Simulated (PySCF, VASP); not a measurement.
# CCl2: results and run times by method

The system is CCl2 in a periodic box.

Cell: 3 atoms, edges of 12.000, 11.000 and 11.000 Å, angles of 90°. Single points, run with PySCF 2.14.0. Settings: Gaussian basis pob-tzvp-rev2 (all-electron); a 1×1×1 k mesh; no spin polarisation; integrals read from an earlier run. Each run used 2 threads of an Intel Xeon at 2.7 GHz.

| Method | Gap (eV) | Correlation energy (eV/atom) | Notes |
| --- | --- | --- | --- |
| RPA@PBE | – | −4.597 | 11 frozen bands |
| G₀W₀@PBE0 | 8.79 | – | 11 frozen bands |

The 8.79 eV of G₀W₀@PBE0 is a quasiparticle gap; its starting point has 4.33 eV.

The cell is the same as above. Single points with forces and stress, computed with VASP 6.6.1. Settings: a 1×1×1 k mesh; no spin polarisation. Each run used 1 MPI rank on an Intel Xeon 6975P-C (Granite Rapids).

| Method | Basis | Gap (eV) | Largest force (eV/Å) | Wall time | Notes |
| --- | --- | --- | --- | --- | --- |
| PBE | PAW (C, Cl), 520 eV | 1.81 | 0.401 | 97 s |  |
| r²SCAN | PAW (C, Cl), 520 eV | 2.24 | 0.208 | 7.4 min |  |
| r²SCAN0 | PAW (C_s, Cl), 400 eV | 4.45 | 0.198 | 2.9 min | PRECFOCK = Fast |

With matching settings and hardware, r²SCAN took about 4.6 times as long as PBE. No ratio to PBE is drawn for r²SCAN0, since the runs differ in settings. The gap is 0.43 eV wider with r²SCAN than with PBE. The time of r²SCAN0 includes a first step with PBE, which took 35 s.

The G₀W₀@PBE0 run was launched with `OMP_NUM_THREADS=2 python -u run.py > log`.

Each time is the wall time of a single run on a shared host, where other jobs can slow it. Gaps lie between the cell's highest filled and lowest empty level on the k mesh. The results hold for the settings shown, and need not be converged.
